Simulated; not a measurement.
# What LDA and CCSD(T) cost for C9H20O4

C9H20O4 (SMILES CCOC(OCC)(OCC)OCC) has 33 atoms, and is taken here as neutral and with spin multiplicity 1. A run at the CCSD(T)/def2-TZVPP level (683 basis functions) finished in 4.3 min, on one NVIDIA H100 GPU and 11 threads of an AMD EPYC 7R13 (Zen 3). Every run below took under five minutes.

Neighbour distances: C–O 1.38 to 1.42 Å, C–C 1.51 Å, C–H 1.09 to 1.10 Å. Single points, computed with an electronic-structure code. Each one ran with one NVIDIA H100 GPU and 11 threads of an AMD EPYC 7R13 (Zen 3).

| Method | Basis | Energy (hartree) | Correlation energy (hartree) | HOMO–LUMO gap (eV) | Wall time | Notes |
| --- | --- | --- | --- | --- | --- | --- |
| LDA | def2-TZVPP (683 functions) | −650.68303 | – | 6.55 | 2.7 s |  |
| BLYP-D4 | def2-TZVPP (683 functions) | −655.94874 | – | 6.52 | 2.5 s |  |
| B97M-V | def2-TZVPP (683 functions) | −656.07876 | – | 7.22 | 3.6 s |  |
| r²SCAN-D4 | def2-TZVPP (683 functions) | −655.79769 | – | 7.67 | 3.3 s | also forces |
| BHLYP-D4 | def2-TZVPP (683 functions) | −655.80930 | – | 11.11 | 2.5 s |  |
| HSE06-D4 | def2-TZVPP (683 functions) | −655.38626 | – | 8.20 | 3.2 s |  |
| PBE0-D4 | def2-TZVPP (683 functions) | −655.42347 | – | 8.97 | 3.2 s |  |
| B2PLYP | def2-TZVPP (683 functions) | −655.61964 | – | – | 5.0 s | 13 frozen orbitals |
| MP2 | def2-QZVPP (1341 functions) | −654.87203 | −2.67307 | – | 9.0 s | 13 frozen orbitals |
| RPA@PBE | def2-TZVPP (683 functions) | −656.06357 | −4.03945 | – | 6.5 s | 13 frozen orbitals |
| CCSD(T) | def2-TZVPP (683 functions) | −654.86870 | −2.69954 | – | 4.3 min | 13 frozen orbitals |

No ratio to LDA/def2-TZVPP is drawn for the higher levels, because of different settings or a GPU on a shared host.

The CCSD(T)/def2-TZVPP run was launched with `dft run in.yaml --threads 11 --pin off --events-out ev --progress --plain --max-ram 174080MiB --backend cuda --devices 0, --max-vram 75GiB`.

Times are wall-clock times, each measured once on a shared host, where other jobs can slow it. The times of the program are those of a development build of December 2026. Unless noted, its times include a search for a lower state from other starts. The results hold for the settings shown, and need not be converged.
